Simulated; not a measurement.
# How long does HSE06 take for CdSi23O48?

The system is a supercell of composition CdSi23O48 with a charge of +1 per cell. A run at the HSE06 level (72 atoms, 1×1×1 shifted k mesh) needed 2.4 min, on one NVIDIA GB300 GPU and 8 threads of an Arm Neoverse V2.

Cell: 72 atoms, edges of 9.902, 9.902 and 10.886 Å, angles of 90°, 90° and 120°, 12.84 Å³ per atom. Single point with forces, populations and analysis of states, computed with an electronic-structure code. Settings: plane waves to 420 eV with PAW; a 1×1×1 shifted k mesh; spin-polarised; symmetry off; total moment held. HSE06 took 2.4 min on one NVIDIA GB300 GPU and 8 threads of an Arm Neoverse V2. Result: gap 0.77 eV, largest force 2.503 eV/Å, net moment 1.00 μB.

The forces show that the atoms are well away from equilibrium.

Starting cell: 72 atoms, edges of 9.902, 9.902 and 10.886 Å, angles of 90°, 90° and 120°, 12.84 Å³ per atom. Its atoms' positions may differ from those above. Relaxation of the atoms, run with an electronic-structure code. Further output: populations. Settings: plane waves to 420 eV with PAW; a 1×1×1 shifted k mesh; spin-polarised; symmetry off. PBEsol took 18 s on one NVIDIA GB300 GPU and 8 threads of an Arm Neoverse V2. Result: gap 0.07 eV, net moment 3.00 μB.

The HSE06 run was launched with `dft run in.yaml --threads 8 --pin off --max-ram 118750MiB --runs-dir r --events-out ev --progress --plain --backend cuda --devices 0,`.

Each time is the wall time of a single run on a shared host, where other jobs can slow it. Other jobs may have used the GPU too. The program was a development build of December 2026, and later builds may differ in speed. With spin, its times can include a search for a lower state. Gaps lie between the cell's highest filled and lowest empty level on the k mesh. The 1×1×1 mesh is coarse, and a denser one would cost more. Some runs may not have reached the lowest state. Results belong to these settings; their convergence is not shown here.
